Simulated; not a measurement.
# CH3NS2 at 6 levels of theory: results, times and hardware

CH3NS2 has 7 atoms, and is taken here as neutral and with spin multiplicity 1. A run at the CCSD(T)/def2-TZVPP level (188 basis functions) finished in 42 s, on 2 threads of an AMD EPYC 7B13 (Zen 3).

Neighbour distances: N–S 1.67 to 1.75 Å, C–N 1.29 Å, S–H 1.34 Å, C–H 1.08 Å. Single points, computed with an electronic-structure code. Settings: def2-TZVPP (188 functions). Each one ran with 2 threads of an AMD EPYC 7B13 (Zen 3).
- PBE-D4: 1.7 s; energy −890.59430 hartree
- r²SCAN-D4: 3.0 s; energy −890.92925 hartree
- B3LYP-D4: 2.1 s; energy −891.08312 hartree
- PBE0-D4: 2.5 s; energy −890.65039 hartree, HOMO–LUMO gap 4.35 eV
- ωB97M-V: 7.0 s; energy −890.95164 hartree
- CCSD(T) (12 frozen orbitals): 42 s; energy −889.89523 hartree, correlation energy −0.79976 hartree

At the same numerical settings on the same kind of machine, r²SCAN-D4 took about 1.8 times as long as PBE-D4, ωB97M-V about 4.1 times and CCSD(T) about 25 times.

The CCSD(T) run was launched with `dft run in.yaml --threads 2 --pin off --events-out ev --progress --plain --max-ram 4352MiB`.

Each time is the wall time of a single run on a host shared with other jobs, which makes it rough. The times of the program are those of a development build of December 2026. Unless noted, its times include a search for a lower state from other starts. The results hold for the settings shown, and need not be converged.
